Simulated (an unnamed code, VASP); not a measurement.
# The cost of calculations on RuRh3

The system is a crystal of composition RuRh3. A relaxation of cell and atoms at the r²SCAN level (4 atoms, 12×12×12 k mesh) needed 89 s in the unnamed code, on 1 thread of an Intel Xeon Platinum 8259CL (Cascade Lake).

Starting cell: 4 atoms, space group Pm-3m, edges of 3.786 Å, angles of 90°, 13.56 Å³ per atom. Relaxation of cell and atoms, run with the unnamed code. Settings: plane waves to 500 eV with PAW; a 12×12×12 k mesh; no spin polarisation. r²SCAN took 89 s on 1 thread of an Intel Xeon Platinum 8259CL (Cascade Lake). Result: relaxed volume 13.66 Å³/atom, no gap.

Another cell: 4 atoms, space group Pm-3m, edges of 3.800 Å, angles of 90°, 13.71 Å³ per atom. Single point with fields on a grid, computed with VASP 6.6.1. Settings: plane waves to 520 eV with PAW (Rh_pv, Ru_pv); a 6×6×6 k mesh; no spin polarisation; PBEsol. Result: no gap, pressure −4.7 GPa.

The r²SCAN run was launched with `dft run input.yaml --threads 1 --pin off --max-ram 2560MiB --backend cpu --events-out ev --progress --plain --runs-dir out`.

Times are wall-clock times, each measured once on a shared host, where other jobs can slow it. The times of the unnamed code are those of a development build of December 2026. The results hold for the settings shown, and need not be converged.
